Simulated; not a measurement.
# How long does CCSD(T) take for CH2AlPTe?

CH2AlPTe has 6 atoms, and is taken here as neutral and with spin multiplicity 1. A run at the CCSD(T)/def2-SVP level (86 basis functions) needed 22 s, on 1 thread of an Intel Xeon at 2.5 GHz (Skylake/Cascade Lake).

Neighbour distances include: P–Te 2.44 Å, Al–Te 2.69 Å, Al–P 2.85 Å, C–P 1.76 Å. Single points, computed with an electronic-structure code. Settings: core potential. Each one ran with 1 thread of an Intel Xeon at 2.5 GHz (Skylake/Cascade Lake).
- PBE0 (def2-TZVPD, 200 functions; also forces): 29 s; energy −890.88097 hartree, HOMO–LUMO gap 2.69 eV, dipole 1.67 D
- MP2 (def2-TZVPP, 193 functions; 15 frozen orbitals): 30 s; energy −889.56314 hartree, correlation energy −0.85469 hartree
- CCSD(T) (def2-SVP, 86 functions; 15 frozen orbitals): 22 s; energy −888.93801 hartree, correlation energy −0.49032 hartree

No ratio to PBE0/def2-TZVPD is drawn for MP2/def2-TZVPP or CCSD(T)/def2-SVP, since the runs differ in settings.

The CCSD(T)/def2-SVP run was launched with `dft run input.yaml --threads 1 --pin off --max-ram 2610MiB --events-out events.jsonl --progress --plain --runs-dir runs`.

Each time is the wall time of a single run on a shared host, where other jobs can slow it. The program was a development build of December 2026, and later builds may differ in speed. Unless noted, its times include a search for a lower state from other starts. The results hold for the settings shown, and need not be converged.
